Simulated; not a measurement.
# What LDA and CCSD(T) cost for C2H7AlSi

C2H7AlSi (SMILES [CH2]1C[SiH2][AlH]1) has 11 atoms, and is taken here as neutral and with spin multiplicity 1. A run at the CCSD(T)/def2-TZVPP level (244 basis functions) took 4.2 min, on 2 threads of an AMD EPYC 9R14 (Zen 4). Every run below took under five minutes.

Neighbour distances include: Al–Si 2.42 Å, Si–C 1.92 Å, Al–C 1.98 Å, C–C 1.55 Å. Single points, run with an electronic-structure code. Hardware for each run: 2 threads of an AMD EPYC 9R14 (Zen 4).

| Method | Basis | Energy (hartree) | Correlation energy (hartree) | HOMO–LUMO gap (eV) | Dipole (D) | Wall time | Notes |
| --- | --- | --- | --- | --- | --- | --- | --- |
| LDA | def2-TZVPP (244 functions) | −609.36732 | – | 3.09 | – | 1.4 s |  |
| BLYP-D4 | def2-TZVPP (244 functions) | −612.31668 | – | 3.20 | – | 2.4 s |  |
| B97M-V | def2-TZVPP (244 functions) | −612.22636 | – | 3.52 | – | 8.5 s |  |
| r²SCAN-D4 | def2-TZVPP (244 functions) | −612.24753 | – | 3.66 | 0.82 | 4.6 s | also forces |
| CAM-B3LYP-D4 | def2-TZVPP (244 functions) | −612.31747 | – | 7.19 | – | 3.6 s |  |
| HSE06-D4 | def2-TZVPP (244 functions) | −612.00517 | – | 4.22 | – | 3.3 s |  |
| PBE0-D4 | def2-TZVPP (244 functions) | −612.02366 | – | 4.98 | – | 3.1 s |  |
| B2PLYP | def2-TZVPP (244 functions) | −612.03162 | – | – | – | 5.5 s | 12 frozen orbitals |
| MP2 | def2-QZVPP (464 functions) | −611.26640 | −0.58328 | – | – | 20 s | 12 frozen orbitals |
| RPA@PBE | def2-TZVPP (244 functions) | −611.60123 | −0.98675 | – | – | 4.8 s | 12 frozen orbitals |
| CCSD(T) | def2-TZVPP (244 functions) | −611.28707 | −0.62317 | – | – | 4.2 min | 12 frozen orbitals |

On like hardware and at like settings, B2PLYP/def2-TZVPP took about 4.1 times as long as LDA/def2-TZVPP, RPA@PBE/def2-TZVPP about 3.6 times and CCSD(T)/def2-TZVPP about 190 times. No ratio to LDA/def2-TZVPP is drawn for r²SCAN-D4/def2-TZVPP or MP2/def2-QZVPP, since the runs differ in settings.

The CCSD(T)/def2-TZVPP run was launched with `dft run in.yaml --threads 2 --pin off --events-out ev --progress --plain --max-ram 4352MiB`.

Times are wall-clock times, each measured once on a host shared with other jobs, which makes it rough. The program was a development build of December 2026, and later builds may differ in speed. Unless noted, its times include a search for a lower state from other starts. Results belong to these settings; their convergence is not shown here.
